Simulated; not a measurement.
# ZnPHSeS at 4 levels of theory: results, times and hardware

ZnPHSeS (SMILES P1=[Se+][ZnH-][S]1) has 5 atoms, and is taken here as neutral and with spin multiplicity 1. A run at the CCSD(T)/def2-SVP level (104 basis functions) finished in 14 s, on 2 threads of an Arm Neoverse V1. Every run below took under a minute.

Neighbour distances include: Zn–Se 2.54 Å, P–Se 2.19 Å, Zn–S 2.46 Å, P–S 2.03 Å. Single points, run with an electronic-structure code. Each one ran with 2 threads of an Arm Neoverse V1.
- PBE0 (def2-TZVPD, 206 functions; also forces): 13 s; energy −4920.38870 hartree, HOMO–LUMO gap 3.66 eV, dipole 0.67 D
- MP2 (def2-TZVPP, 210 functions; 24 frozen orbitals): 9.6 s; energy −4917.99749 hartree, correlation energy −1.41908 hartree
- CCSD(T) (def2-SVP, 104 functions; 24 frozen orbitals): 14 s; energy −4916.64667 hartree, correlation energy −0.87244 hartree

No ratio to PBE0/def2-TZVPD is drawn for MP2/def2-TZVPP or CCSD(T)/def2-SVP, since the runs differ in settings.

Another geometry was used too. Neighbour distances include: Zn–Se 2.61 Å, P–Se 2.15 Å, Zn–S 2.46 Å, P–S 2.01 Å. Single point, computed with an electronic-structure code. Settings: def2-SVP (104 functions); no search from other starts. r²SCAN-D4 took 2.6 s on 2 threads of an Arm Neoverse V1. Result: energy −4920.31251 hartree.

The CCSD(T)/def2-SVP run was launched with `dft run input.yaml --threads 2 --pin off --max-ram 4350MiB --events-out events.jsonl --progress --plain --runs-dir runs`.

Each time is the wall time of a single run on a shared host, where other jobs can slow it. The times of the program are those of a development build of December 2026. Unless noted, its times include a search for a lower state from other starts. The results hold for the settings shown, and need not be converged.
